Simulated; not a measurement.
Timings for C2H12CuNSSi2: PBE, MP2 and more

C2H12CuNSSi2 has 19 atoms, and is taken here as neutral and with spin multiplicity 3, which need not be its ground state. A run at the MP2/def2-TZVP level (321 basis functions) took 36 s, on 4 threads of an Arm Neoverse V1, building on an earlier run.

Neighbour distances include: Cu–S 2.41 Å, Cu–N 1.90 Å, C–S 1.81 Å, Si–N 1.73 Å. Single points, computed with an electronic-structure code. Settings: unrestricted; no search from other starts. Hardware for each run: 4 threads of an Arm Neoverse V1.

Method     Basis                      Energy (hartree)  Correlation energy (hartree)  Wall time  Notes
PBE-D4     def2-TZVP (321 functions)  −2755.05763       –                             15 s       started from an earlier run
revPBE-D4  def2-TZVP (321 functions)  −2755.66175       –                             14 s       started from an earlier run
r²SCAN-D4  def2-TZVP (321 functions)  −2755.78164       –                             32 s       started from an earlier run
HF         6-31G (117 functions)      −2750.99244       –                             4.6 s
B3LYP-D4   6-31G (117 functions)      −2755.49277       –                             12 s
LC-ωPBE    def2-TZVP (321 functions)  −2755.34133       –                             48 s       started from an earlier run
PBE0-D4    def2-TZVP (321 functions)  −2755.15797       –                             39 s       started from an earlier run
MP2        def2-TZVP (321 functions)  −2752.91714       −1.30908                      36 s       27 frozen orbitals; started from an earlier run

With matching settings and hardware, B3LYP-D4/6-31G took about 2.5 times as long as HF/6-31G. No ratio to HF/6-31G is drawn for LC-ωPBE/def2-TZVP, PBE0-D4/def2-TZVP or MP2/def2-TZVP, since the runs differ in settings.

The MP2/def2-TZVP run was launched with:
    dft run in.yaml --threads 4 --pin off --events-out ev --progress --plain --max-ram 4787MiB

Times are wall-clock times, each measured once on a shared host, where other jobs can slow it. The program was a development build of December 2026, and later builds may differ in speed. Results belong to these settings; their convergence is not shown here.
